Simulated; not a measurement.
# Timings for C4H4F4S: HF and r²SCAN

C4H4F4S (SMILES FC1C(S)C1C(F)(F)F) has 13 atoms, and is taken here as neutral and with spin multiplicity 1. A run at the r²SCAN-D4/def2-SVP level (150 basis functions) needed 2.4 s, on 4 threads of an Arm Neoverse V2. Every run below took under ten seconds.

Neighbour distances include: C–S 1.80 Å, C–F 1.33 to 1.35 Å, C–C 1.49 to 1.52 Å, S–H 1.33 Å. Single points, computed with an electronic-structure code. Each run used 4 threads of an Arm Neoverse V2.
- r²SCAN-D4 (def2-SVP, 150 functions; no search from other starts): 2.4 s; energy −951.53907 hartree
- HF (STO-3G, 53 functions): 0.24 s; energy −937.24536 hartree

No cost ratio is given, since the runs differ in settings.

The r²SCAN-D4/def2-SVP run was launched with `dft run input.yaml --threads 4 --pin off --max-ram 7830MiB --events-out events.jsonl --progress --plain --runs-dir runs`.

Times are wall-clock times, each measured once on a host shared with other jobs, which makes it rough. The program was a development build of December 2026, and later builds may differ in speed. Unless noted, its times include a search for a lower state from other starts. The results hold for the settings shown, and need not be converged.
